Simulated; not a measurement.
# CuSi2PNH9: results and run times by method

CuSi2PNH9 has 14 atoms, and is taken here as neutral and with spin multiplicity 1. A run at the CCSD(T)/def2-SVP level (144 basis functions) needed 15 s, on 4 threads of an AMD EPYC 7B13 (Zen 3), building on an earlier run.

Neighbour distances include: Cu–P 2.18 Å, Cu–N 1.86 Å, Si–N 1.72 Å, P–H 1.42 Å. Single points, computed with an electronic-structure code. Settings: no search from other starts. Each one ran with 4 threads of an AMD EPYC 7B13 (Zen 3).

| Method | Basis | Energy (hartree) | Correlation energy (hartree) | HOMO–LUMO gap (eV) | Dipole (D) | Wall time | Notes |
| --- | --- | --- | --- | --- | --- | --- | --- |
| PBE-D4 | def2-TZVP (241 functions) | −2620.37075 | – | 3.24 | – | 2.4 s | started from an earlier run |
| r²SCAN-D4 | def2-TZVP (241 functions) | −2621.02435 | – | 3.64 | – | 4.9 s | started from an earlier run |
| HF | 6-31G (93 functions) | −2616.71341 | – | 10.66 | – | 0.75 s |  |
| PBE0-D4 | def2-TZVP (241 functions) | −2620.45879 | – | 5.21 | – | 4.6 s | started from an earlier run |
| r²SCANh-D4 | def2-TZVP (241 functions) | −2620.99226 | – | 4.38 | – | 6.5 s | started from an earlier run |
| ωB97M-V | def2-TZVP (241 functions) | −2620.93979 | – | 9.13 | 7.76 | 16 s | started from an earlier run; also forces |
| MP2 | def2-TZVP (241 functions) | −2618.40527 | −1.07554 | – | – | 4.3 s | 25 frozen orbitals; started from an earlier run |
| RPA@PBE | def2-TZVP (241 functions) | −2618.89284 | −1.67698 | – | – | 6.0 s | 25 frozen orbitals; started from an earlier run |
| CCSD(T) | def2-SVP (144 functions) | −2617.61273 | −0.90553 | – | – | 15 s | 25 frozen orbitals; started from an earlier run |

No ratio to PBE-D4/def2-TZVP is drawn for the higher levels, because of different settings or a start from an earlier run.

The CCSD(T)/def2-SVP run was launched with `dft run in.yaml --threads 4 --pin off --events-out ev --progress --plain --max-ram 4787MiB`.

Each time is the wall time of a single run on a shared host, where other jobs can slow it. The times of the program are those of a development build of December 2026. Results belong to these settings; their convergence is not shown here.
